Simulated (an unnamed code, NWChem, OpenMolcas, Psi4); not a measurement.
C2H3ClNSi: results and run times by method

C2H3ClNSi (SMILES C[Si](Cl)C#N) has 8 atoms, and is taken here as neutral and with spin multiplicity 2. A run at the CCSD(T)/def2-TZVPP level (219 basis functions) finished in 5.5 min in the unnamed code, on 4 threads of an Arm Neoverse V1.

Neighbour distances: Si–Cl 2.05 Å, Si–C 1.84 to 1.86 Å, C–N 1.15 Å, C–H 1.09 Å. Single points, computed with the unnamed code. Settings: unrestricted. Hardware for each run: 4 threads of an Arm Neoverse V1.

Method        Basis                       Energy (hartree)  Correlation energy (hartree)  Dipole (D)  Wall time  Notes
BLYP-D4       def2-TZVPP (219 functions)  −882.51786        –                             –           3.2 s
revPBE-D4     def2-TZVPP (219 functions)  −882.38923        –                             –           3.4 s
B97M-V        def2-TZVPP (219 functions)  −882.34745        –                             –           14 s
r²SCAN-D4     def2-TZVPP (219 functions)  −882.41857        –                             3.83        8.5 s      also forces
CAM-B3LYP-D4  def2-TZVPP (219 functions)  −882.50379        –                             –           6.5 s
HSE06-D4      def2-TZVPP (219 functions)  −882.09873        –                             –           6.0 s
PBE0-D4       def2-TZVPP (219 functions)  −882.12036        –                             –           5.5 s
PBE-QIDH      def2-TZVPP (219 functions)  −881.92365        –                             –           9.5 s      13 frozen orbitals
MP2           def2-QZVPP (401 functions)  −881.34543        −0.84753                      –           40 s       13 frozen orbitals
RPA@PBE       def2-TZVPP (219 functions)  −881.70643        −1.29374                      –           7.0 s      13 frozen orbitals
CCSD(T)       def2-TZVPP (219 functions)  −881.33652        −0.86561                      –           5.5 min    13 frozen orbitals

No ratio to BLYP-D4/def2-TZVPP is drawn for the higher levels, because of different settings or searches for a lower state.

Neighbour distances: Si–Cl 2.05 Å, Si–C 1.84 to 1.86 Å, C–N 1.15 Å, C–H 1.09 Å. Single points, run with Psi4 1.11. Settings: def2-SVP (93 functions); unrestricted.

Method  Energy (hartree)  Correlation energy (hartree)  Dipole (D)  Hardware                                        Notes
BLYP    −882.07208        –                             3.53        1 thread, Intel Xeon 6975P-C (Granite Rapids)
r²SCAN  −881.99940        –                             3.68        1 thread, Intel Xeon 6975P-C (Granite Rapids)   also forces
HF      −880.05295        –                             3.77        1 thread, Intel Xeon 6975P-C (Granite Rapids)
HSE06   −881.74447        –                             3.66        1 thread, Intel Xeon 6975P-C (Granite Rapids)   also forces
B2PLYP  −881.71976        –                             –           1 thread, AMD EPYC 9R45 (Zen 5)                 13 frozen orbitals; density fitting for correlation
MP2     −880.67366        −0.62071                      –           1 thread, Intel Xeon 6975P-C (Granite Rapids)   13 frozen orbitals
MP3     −880.70329        −0.65034                      –           1 thread, Intel Xeon Platinum 8375C (Ice Lake)  13 frozen orbitals
CCSD    −880.71559        −0.66264                      –           1 thread, AMD EPYC 9R45 (Zen 5)                 13 frozen orbitals

No ratio to BLYP is drawn for the higher levels, since the runs differ in hardware or settings. MP2 gives 94 % of the correlation energy of CCSD.

The geometry is the same as just above. Single points, run with OpenMolcas 26.06. Settings: def2-SVP (93 functions). Hardware for each run: 1 thread of an Arm Neoverse V2.

Method   Energy (hartree)  Dipole (D)  Notes
PBE      −881.62568        3.57        unrestricted; also forces
r²SCAN   −881.99950        3.68        unrestricted
HF       −880.05295        3.77        unrestricted; also forces
PBE0     −881.69967        3.66        unrestricted; also forces
CCSD(T)  −880.73871        –           13 frozen orbitals; restricted open-shell

With matching settings and hardware, PBE0 took about as long as PBE. No ratio to PBE is drawn for r²SCAN or CCSD(T), since the runs differ in settings.

The geometry is the same as just above. Single points with forces, run with NWChem 7.3.0. Settings: def2-SVP (93 functions); unrestricted. Hardware for each run: 1 thread of an AMD EPYC 7R43 (Zen 3).

Method  Energy (hartree)  Correlation energy (hartree)  Dipole (D)  Notes
PBE     −881.62568        –                             3.57
PBE0    −881.69967        –                             3.66
MP2     −880.67366        −0.62071                      –           13 frozen orbitals

At the same numerical settings on the same kind of machine, PBE0 took about as long as PBE. No ratio to PBE is drawn for MP2, since the runs differ in settings.

The CCSD(T)/def2-TZVPP run was launched with:
    dft run in.yaml --threads 4 --pin off --events-out ev --progress --plain --max-ram 10444MiB

Each time is the wall time of a single run on a host shared with other jobs, which makes it rough. The unnamed code was a development build of December 2026, and later builds may differ in speed. Unless noted, its times include a search for a lower state from other starts. The results hold for the settings shown, and need not be converged.
